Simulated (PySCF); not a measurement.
# What KT2 and ωB97X-D cost for C6H4O3S

C6H4O3S (SMILES O=C1C=C(O)C(=O)C(S)=C1) has 14 atoms, and is taken here as neutral and with spin multiplicity 1. An NMR calculation at the ωB97X-D/pcSseg-1 level (197 basis functions) took 2.3 min in PySCF, on 1 thread of an Intel Xeon at 2.5 GHz.

Neighbour distances include: C–S 1.75 Å, C–O 1.22 to 1.34 Å, C–C 1.34 to 1.49 Å, S–H 1.34 Å. NMR calculation, computed with PySCF 2.14.0 (with in-house routines). Settings: pcSseg-1 (197 functions); density fitting; continuum solvent, dimethylsulfoxide. ωB97X-D took 2.3 min on 1 thread of an Intel Xeon at 2.5 GHz. Result: mean C shielding 28.2 ppm, mean H shielding 25.47 ppm, HOMO–LUMO gap 6.86 eV.

Another geometry was used too. Neighbour distances include: C–S 1.73 Å, C–O 1.21 to 1.34 Å, C–C 1.34 to 1.49 Å, S–H 1.33 Å. NMR calculation, run with PySCF 2.14.0 (with in-house routines). Settings: pcSseg-1 (197 functions); density fitting; continuum solvent, dimethylsulfoxide. KT2 took 73 s on 1 thread of an Intel Xeon at 2.5 GHz. Result: mean C shielding 40.9 ppm, mean H shielding 25.11 ppm, HOMO–LUMO gap 1.67 eV.

Each time is the wall time of a single run on a shared host, where other jobs can slow it. Results belong to these settings; their convergence is not shown here.
